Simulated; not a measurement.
# How long does CCSD(T) take for CuH3O2?

CuH3O2 has 6 atoms, and is taken here with a charge of +1 and with spin multiplicity 2. A run at the CCSD(T)/def2-QZVPP level (304 basis functions) took 33 s, on one NVIDIA H100 GPU and 2 threads of an AMD EPYC 7R13 (Zen 3). Every run below took under a minute.

Neighbour distances: Cu–O 1.77 to 1.94 Å, O–H 0.96 Å. Single points, run with an electronic-structure code. Settings: unrestricted.

| Method | Basis | Energy (hartree) | Correlation energy (hartree) | Wall time | Hardware | Notes |
| --- | --- | --- | --- | --- | --- | --- |
| PBE-D4 | def2-TZVPP (168 functions) | −1792.17501 | – | 9.0 s | 2 threads, AMD EPYC 7R13 (Zen 3) |  |
| r²SCAN-D4 | def2-TZVPP (168 functions) | −1792.49000 | – | 17 s | 2 threads, AMD EPYC 7R13 (Zen 3) |  |
| B3LYP-D4 | def2-TZVPP (168 functions) | −1792.62464 | – | 15 s | 2 threads, AMD EPYC 7R13 (Zen 3) |  |
| PBE0-D4 | def2-TZVPP (168 functions) | −1792.16338 | – | 13 s | 2 threads, AMD EPYC 7R13 (Zen 3) |  |
| ωB97M-V | def2-TZVPP (168 functions) | −1792.42451 | – | 47 s | 2 threads, AMD EPYC 7R13 (Zen 3) |  |
| B2PLYP | def2-TZVPP (168 functions) | −1792.19233 | – | 29 s | 2 threads, AMD EPYC 7R13 (Zen 3) | 11 frozen orbitals |
| CCSD(T) | def2-TZVPP (168 functions) | −1791.17749 | −0.91498 | 11 s | 1 × NVIDIA H100 + 2 threads, AMD EPYC 7R13 (Zen 3) | 11 frozen orbitals |
| CCSD(T) | def2-QZVPP (304 functions) | −1791.29272 | −0.97863 | 33 s | 1 × NVIDIA H100 + 2 threads, AMD EPYC 7R13 (Zen 3) | 11 frozen orbitals |

No ratio to PBE-D4/def2-TZVPP is drawn for the higher levels, because of different hardware or settings or searches for a lower state. The T1 diagnostic reaches 0.055, so coupled cluster is less dependable here than usual.

The CCSD(T)/def2-QZVPP run was launched with `dft run in.yaml --threads 2 --pin off --events-out ev --progress --plain --max-ram 22528MiB --backend cuda --devices 0, --max-vram 18GiB`.

Times are wall-clock times, each measured once on a host shared with other jobs, which makes it rough. Other jobs may have used the GPU too. The times of the program are those of a development build of December 2026. Unless noted, its times include a search for a lower state from other starts. The results hold for the settings shown, and need not be converged.
